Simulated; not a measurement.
# How long does PBE0 take for In4?

In4 has 4 atoms, and is taken here with a charge of +1 and with spin multiplicity 2. A run at the PBE0-D4/def2-TZVP level (200 basis functions) finished in 30 s, on 4 threads of an Intel Xeon Platinum 8488C (Sapphire Rapids). Every run below took under a minute.

Neighbour distances: In–In 3.03 Å. Single points, run with an electronic-structure code. Settings: def2-TZVP (200 functions); unrestricted; no search from other starts; core potential. Each one ran with 4 threads of an Intel Xeon Platinum 8488C (Sapphire Rapids).
- PBE-D4 (started from an earlier run): 8.5 s; energy −760.44301 hartree
- r²SCAN-D4 (started from an earlier run): 19 s; energy −760.69061 hartree
- PBE0-D4: 30 s; energy −760.41703 hartree

No ratio to PBE-D4 is drawn for r²SCAN-D4 or PBE0-D4, because of different settings or a start from an earlier run. ⟨S²⟩ of the unrestricted determinant reaches 1.56, against 0.75 for a pure spin state.

The PBE0-D4 run was launched with `dft run in.yaml --threads 4 --pin off --events-out ev --progress --plain --max-ram 4787MiB`.

Times are wall-clock times, each measured once on a shared host, where other jobs can slow it. The times of the program are those of a development build of December 2026. The results hold for the settings shown, and need not be converged.
